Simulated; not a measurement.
# How long does r²SCAN take for TiBr3?

The system is a periodic cell of composition TiBr3. A run at the r²SCAN level (8 atoms, 6×6×6 k mesh) needed 19 s, on 4 threads of an AMD EPYC 9R45 (Zen 5), building on an earlier run. Every run below took under a minute.

Cell: 8 atoms, edges of 7.466, 7.466 and 6.001 Å, angles of 90.3°, 90.3° and 119.1°, 36.53 Å³ per atom. Single points with populations, run with an electronic-structure code. Settings: a 6×6×6 k mesh; spin-polarised. Hardware for each run: 4 threads of an AMD EPYC 9R45 (Zen 5).

| Method | Basis | Gap (eV) | Pressure (GPa) | Largest force (eV/Å) | Wall time | Notes |
| --- | --- | --- | --- | --- | --- | --- |
| LDA | PAW, 420 eV | none | −2.9 | 0.585 | 54 s | also forces, stress, bands on a path, DOS, Bader charges and fields on a grid |
| PBE | PAW, 420 eV | none | 0.0 | 0.008 | 45 s | started from an earlier run; also forces, stress, bands on a path, DOS and Bader charges |
| r²SCAN | PAW, 500 eV | 0.62 | – | – | 19 s | started from an earlier run; also analysis of states |

No ratio to PBE is drawn for r²SCAN, since the runs differ in settings.

The r²SCAN run was launched with `dft run input.yaml --threads 4 --pin off --max-ram 8192MiB --backend cpu --events-out ev --progress --plain --runs-dir out`.

Each time is the wall time of a single run on a host shared with other jobs, which makes it rough. The program was a development build of December 2026, and later builds may differ in speed. With spin, its times can include a search for a lower state. Gaps are read on the k mesh, which can miss the band edges. Some runs may not have reached the lowest state. The results hold for the settings shown, and need not be converged.
